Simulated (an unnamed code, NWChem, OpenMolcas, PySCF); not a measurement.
# What PBE and CCSD(T) cost for CH5AlOSi

CH5AlOSi (SMILES [CH2]1O[SiH2][AlH]1) has 9 atoms, and is taken here as neutral and with spin multiplicity 1. A run at the CCSD(T)/def2-SVP level (89 basis functions) needed 16 s in the unnamed code, on 1 thread of an Intel Xeon 6975P-C (Granite Rapids).

Neighbour distances include: Al–Si 2.42 Å, Si–O 1.68 Å, Al–C 2.00 Å, C–O 1.45 Å. Single points, computed with the unnamed code. Settings: def2-SVP (89 functions). Hardware for each run: 1 thread of an Intel Xeon 6975P-C (Granite Rapids).

| Method | Energy (hartree) | Correlation energy (hartree) | HOMO–LUMO gap (eV) | Wall time | Notes |
| --- | --- | --- | --- | --- | --- |
| PBE | −647.54751 | – | 3.20 | 3.9 s |  |
| SVWN5 | −644.84399 | – | 3.08 | 2.9 s |  |
| r²SCAN | −647.85565 | – | 3.66 | 7.2 s |  |
| HF | −646.20476 | – | 10.24 | 2.0 s |  |
| B3LYP | −648.01659 | – | 4.64 | 4.8 s |  |
| HSE06 | −647.58940 | – | 4.24 | 4.8 s |  |
| PBE0 | −647.60772 | – | 5.00 | 4.8 s |  |
| B2PLYP | −647.60785 | – | – | 6.6 s | 12 frozen orbitals |
| MP2 | −646.68048 | −0.47572 | – | 2.2 s | 12 frozen orbitals |
| RPA@PBE | −646.98084 | −0.81774 | – | 6.3 s | 12 frozen orbitals |
| CCSD(T) | −646.74048 | −0.53571 | – | 16 s | 12 frozen orbitals |

At the same numerical settings on the same kind of machine, PBE0 took about 1.2 times as long as PBE, B2PLYP about 1.7 times and MP2 about 0.57 times. A ratio under one can come from fewer iterations or a quieter host. No ratio to PBE is drawn for RPA@PBE or CCSD(T), because of different settings or searches for a lower state. MP2 gives 89 % of the correlation energy of CCSD(T).

The geometry is the same as above. Single points, run with PySCF 2.14.0. Settings: def2-SVP (89 functions). Hardware for each run: 1 thread of an Intel Xeon at 2.7 GHz.

| Method | Energy (hartree) | Correlation energy (hartree) | HOMO–LUMO gap (eV) | Dipole (D) | Notes |
| --- | --- | --- | --- | --- | --- |
| PBE | −647.54751 | – | 3.20 | 1.83 |  |
| r²SCAN | −647.85564 | – | 3.66 | 2.03 |  |
| HF | −646.20476 | – | 10.24 | 2.74 | also forces |
| B3LYP | −648.01659 | – | 4.64 | 2.10 |  |
| B2PLYP | −647.60785 | – | – | – | 12 frozen orbitals |
| CCSD(T) | −646.74048 | −0.53571 | – | – | 12 frozen orbitals |

The geometry is the same as above. Single points, computed with OpenMolcas 26.06. Settings: def2-SVP (89 functions). Each run used 1 thread of an Arm Neoverse N1.

| Method | Energy (hartree) | Correlation energy (hartree) | HOMO–LUMO gap (eV) | Dipole (D) | Notes |
| --- | --- | --- | --- | --- | --- |
| PBE | −647.54751 | – | 3.20 | 1.83 | also forces |
| r²SCAN | −647.85566 | – | 3.66 | 2.03 | also forces |
| HF | −646.20476 | – | 10.24 | 2.74 | also forces |
| B3LYP | −648.01659 | – | 4.64 | 2.10 | also forces |
| B2PLYP | −647.60785 | – | – | – | 12 frozen orbitals |
| MP2 | −646.68048 | −0.47572 | – | – | 12 frozen orbitals |
| CCSD(T) | −646.74048 | −0.53571 | – | – | 12 frozen orbitals |

MP2 gives 89 % of the correlation energy of CCSD(T).

The geometry is the same as above. Single points, run with NWChem 7.3.0. Settings: def2-SVP (89 functions). Each run used 1 thread of an Intel Xeon Platinum 8259CL (Cascade Lake).

| Method | Energy (hartree) | Correlation energy (hartree) | HOMO–LUMO gap (eV) | Dipole (D) | Notes |
| --- | --- | --- | --- | --- | --- |
| PBE | −647.54751 | – | – | 1.83 | also forces |
| HF | −646.20476 | – | 10.24 | 2.74 | also forces |
| PBE0 | −647.60772 | – | 5.00 | 2.13 | also forces |
| MP2 | −646.68048 | −0.47572 | – | – | 12 frozen orbitals; also forces |
| CCSD(T) | −646.74048 | −0.53571 | – | – | 12 frozen orbitals |

At the same numerical settings on the same kind of machine, PBE0 took about as long as PBE. No ratio to PBE is drawn for MP2 or CCSD(T), since the runs differ in settings. MP2 gives 89 % of the correlation energy of CCSD(T).

The CCSD(T) (unnamed code) run was launched with `dft run job.yaml --threads 1 --pin off --max-ram 3480MiB --events-out events.jsonl --progress --plain --runs-dir runs`.

Each time is the wall time of a single run on a host shared with other jobs, which makes it rough. The times of the unnamed code are those of a development build of December 2026. Unless noted, its times include a search for a lower state from other starts. The results hold for the settings shown, and need not be converged.
